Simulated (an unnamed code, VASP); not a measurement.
# MnO2 at 5 levels of theory: results, times and hardware

The system is a crystal of composition MnO2. A run at the HSE06 level (6 atoms, 3×3×4 k mesh) took 24 min in VASP, with 1 MPI rank on an Intel Xeon Platinum 8488C (Sapphire Rapids).

Cell: 6 atoms, space group P4_2/mnm, edges of 4.396, 4.396 and 2.871 Å, angles of 90°, 9.25 Å³ per atom. Single points with forces, stress and populations, computed with VASP 6.6.1. Settings: spin-polarised.

| Method | Basis | k mesh | Gap (eV) | Pressure (GPa) | Largest force (eV/Å) | Net moment (μB) | Wall time | Hardware | Notes |
| --- | --- | --- | --- | --- | --- | --- | --- | --- | --- |
| PBE+U | PAW (Mn_pv, O), 520 eV | 3×3×5 | 0.23 | 11.6 | 0.426 | 6.04 | 54 s | 1 MPI rank, Intel Xeon | U = 3.9 eV on Mn; also fields on a grid |
| r²SCAN+U | PAW (Mn_pv, O), 660 eV | 4×4×6 | – | 5.4 | 0.488 | 6.02 | 7.8 min | 1 MPI rank, virtual AMD Turin | U = 3.9 eV on Mn; also fields on a grid |
| HSE06 | PAW (Mn_pv, O), 450 eV | 3×3×4 | 0.81 | – | 0.640 | 6.00 | 24 min | 1 MPI rank, Intel Xeon Platinum 8488C (Sapphire Rapids) | PRECFOCK = Fast |
| PBE0 | PAW (Mn_pv, O), 520 eV | 3×3×4 | 2.43 | −4.5 | 0.663 | 0.00 | 69 min | 1 MPI rank, AMD EPYC (Zen 5) |  |

No ratio to PBE+U is drawn for r²SCAN+U, HSE06 or PBE0, since the runs differ in hardware and settings. The times of r²SCAN+U, HSE06 and PBE0 include a first step with PBE, which took 1.9 min, 21 s and 33 s. A busy host probably lengthened the run of r²SCAN+U.

The starting cell is the same as above. Relaxations of cell and atoms, run with the unnamed code. Further output: populations. Settings: spin-polarised.

| Method | Basis | k mesh | Relaxed volume (Å³/atom) | Gap (eV) | Net moment (μB) | Hardware | Notes |
| --- | --- | --- | --- | --- | --- | --- | --- |
| PBE | PAW, 420 eV | 4×4×6 | 9.49 | none | 6.00 | 1 thread, Arm Neoverse V1 |  |
| r²SCAN+U | PAW, 500 eV | 8×8×12 | 9.45 | none | 6.02 | 1 thread, Arm Neoverse V2 | U = 3.9 eV on Mn; also fields on a grid |

Each step of the HSE06 run was launched with `mpirun -np 1 vasp_std > vasp.out`.

Times are wall-clock times, each measured once on a host shared with other jobs, which makes it rough. Gaps are read on the k mesh, which can miss the band edges. Some runs may not have reached the lowest state. The results hold for the settings shown, and need not be converged.
